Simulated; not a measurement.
# What PBE and r²SCAN cost for La3Hf2O3

The system is a crystal of composition La3Hf2O3. A run at the r²SCAN level (8 atoms, 6×6×6 k mesh) took 55 s, on 1 thread of an Arm Neoverse V2. Every run below took under a minute.

Cell: 8 atoms, space group R-3m, edges of 5.716 Å, angles of 73.5°, 20.93 Å³ per atom. Single points with forces and stress, computed with an electronic-structure code. Settings: a 6×6×6 k mesh; no spin polarisation. Each run used 1 thread of an Arm Neoverse V2.
- PBE (plane waves to 420 eV with PAW): 28 s; no gap, pressure 0.1 GPa, largest force 0.030 eV/Å
- r²SCAN (plane waves to 500 eV with PAW): 55 s; no gap, pressure −1.6 GPa, largest force 0.053 eV/Å

No ratio is drawn from the two times, since the runs differ in settings.

The r²SCAN run was launched with `dft run input.yaml --threads 1 --pin off --max-ram 2560MiB --backend cpu --events-out ev --progress --plain --runs-dir out`.

Each time is the wall time of a single run on a shared host, where other jobs can slow it. The times of the program are those of a development build of December 2026. Results belong to these settings; their convergence is not shown here.
